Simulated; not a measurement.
# How long does PBE0 take for Li6?

Li6 has 6 atoms, and is taken here as neutral and with spin multiplicity 1. A run at the PBE0/def2-TZVP level (84 basis functions) finished in 0.70 s, on 4 threads of an Arm Neoverse V2.

Neighbour distances: Li–Li 2.63 to 3.15 Å. Single points, computed with an electronic-structure code. Settings: def2-TZVP (84 functions). Hardware for each run: 4 threads of an Arm Neoverse V2.

| Method | Energy (hartree) | HOMO–LUMO gap (eV) | Wall time | Notes |
| --- | --- | --- | --- | --- |
| PBE | −44.94474 | 0.34 | 0.55 s | no search from other starts; started from an earlier run |
| r²SCAN | −45.04137 | 0.43 | 1.3 s | no search from other starts; started from an earlier run |
| PBE0 | −44.96915 | 1.29 | 0.70 s |  |

No ratio to PBE is drawn for r²SCAN or PBE0, because of different settings or a start from an earlier run.

The PBE0 run was launched with `dft run in.yaml --threads 4 --pin off --events-out ev --progress --plain --max-ram 3916MiB`.

Each time is the wall time of a single run on a host shared with other jobs, which makes it rough. The times of the program are those of a development build of December 2026. Unless noted, its times include a search for a lower state from other starts. Results belong to these settings; their convergence is not shown here.
